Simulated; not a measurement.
# How long does PBE0 take for C3H8FNOSi?

C3H8FNOSi (SMILES CC(O)=C(F)[SiH2]N) has 15 atoms, and is taken here as neutral and with spin multiplicity 1. A geometry optimisation at the PBE0-D4/6-31G* level (125 basis functions) needed 94 s, on 2 threads of an Arm Neoverse V1. Every run below took under five minutes.

Neighbour distances at the start include: Si–N 1.68 Å, Si–C 1.89 Å, C–F 1.36 Å, C–O 1.37 Å. Geometry optimisations, run with an electronic-structure code.
- BLYP (def2-SVP, 142 functions): 52 s on 2 threads of an Intel Xeon Platinum 8488C (Sapphire Rapids); energy −637.98115 hartree, dipole 2.03 D
- PBE0-D4 (6-31G*, 125 functions): 94 s on 2 threads of an Arm Neoverse V1; energy −637.92647 hartree, dipole 2.12 D

No cost ratio is given, since the runs differ in hardware and settings.

The PBE0-D4/6-31G* run was launched with `dft run input.yaml --threads 2 --pin off --max-ram 3072MiB --backend cpu --events-out ev --progress --plain --runs-dir out`.

Each time is the wall time of a single run on a shared host, where other jobs can slow it. The program was a development build of December 2026, and later builds may differ in speed. Unless noted, its times include a search for a lower state from other starts. Results belong to these settings; their convergence is not shown here.
